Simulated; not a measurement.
# CH3AlBF at 8 levels of theory: results, times and hardware

CH3AlBF has 7 atoms, and is taken here with a charge of +1 and with spin multiplicity 2. A run at the CCSD(T)/def2-TZVPP level (177 basis functions) took 2.0 min, on 2 threads of an Arm Neoverse V2. Every run below took under five minutes.

Neighbour distances include: Al–C 2.10 Å, Al–B 1.98 Å, B–F 1.32 Å, B–C 1.48 Å. Single points, run with an electronic-structure code. Settings: unrestricted. Each run used 2 threads of an Arm Neoverse V2.

| Method | Basis | Energy (hartree) | Correlation energy (hartree) | Wall time | Notes |
| --- | --- | --- | --- | --- | --- |
| PBE-D4 | def2-TZVPP (177 functions) | −406.45488 | – | 3.7 s |  |
| r²SCAN-D4 | def2-TZVPP (177 functions) | −406.66820 | – | 9.0 s |  |
| B3LYP-D4 | def2-TZVPP (177 functions) | −406.80615 | – | 6.0 s |  |
| PBE0-D4 | def2-TZVPP (177 functions) | −406.48099 | – | 5.5 s |  |
| ωB97M-V | def2-TZVPP (177 functions) | −406.69517 | – | 30 s |  |
| B2PLYP | def2-TZVPP (177 functions) | −406.53757 | – | 12 s | 8 frozen orbitals |
| MP2 | def2-QZVPP (331 functions) | −406.01831 | −0.58403 | 28 s | 8 frozen orbitals |
| CCSD(T) | def2-TZVPP (177 functions) | −406.02222 | −0.60232 | 2.0 min | 8 frozen orbitals |

No ratio to PBE-D4/def2-TZVPP is drawn for the higher levels, because of different settings or searches for a lower state. The T1 diagnostic reaches 0.078, so coupled cluster is less dependable here than usual.

The CCSD(T)/def2-TZVPP run was launched with `dft run in.yaml --threads 2 --pin off --events-out ev --progress --plain --max-ram 4352MiB`.

Times are wall-clock times, each measured once on a shared host, where other jobs can slow it. The program was a development build of December 2026, and later builds may differ in speed. Unless noted, its times include a search for a lower state from other starts. The results hold for the settings shown, and need not be converged.
